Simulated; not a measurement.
# C3H3FOS at 2 levels of theory: results, times and hardware

C3H3FOS (SMILES C[C-]1[S+]2OC12F) has 9 atoms, and is taken here as neutral and with spin multiplicity 1. A run at the r²SCAN-D4/def2-SVP level (103 basis functions) finished in 1.5 s, on 2 threads of an Intel Xeon at 2.7 GHz.

Neighbour distances include: S–O 1.70 Å, C–S 1.79 to 2.20 Å, C–F 1.32 Å, C–O 1.37 Å. Single points, run with an electronic-structure code. Each run used 2 threads of an Intel Xeon at 2.7 GHz.

| Method | Basis | Energy (hartree) | Wall time | Notes |
| --- | --- | --- | --- | --- |
| r²SCAN-D4 | def2-SVP (103 functions) | −688.77537 | 1.5 s | no search from other starts |
| HF | STO-3G (37 functions) | −678.94949 | 0.30 s |  |

No ratio is drawn from the two times, since the runs differ in settings.

The r²SCAN-D4/def2-SVP run was launched with `dft run input.yaml --threads 2 --pin off --max-ram 4350MiB --events-out events.jsonl --progress --plain --runs-dir runs`.

Each time is the wall time of a single run on a host shared with other jobs, which makes it rough. The times of the program are those of a development build of December 2026. Unless noted, its times include a search for a lower state from other starts. Results belong to these settings; their convergence is not shown here.
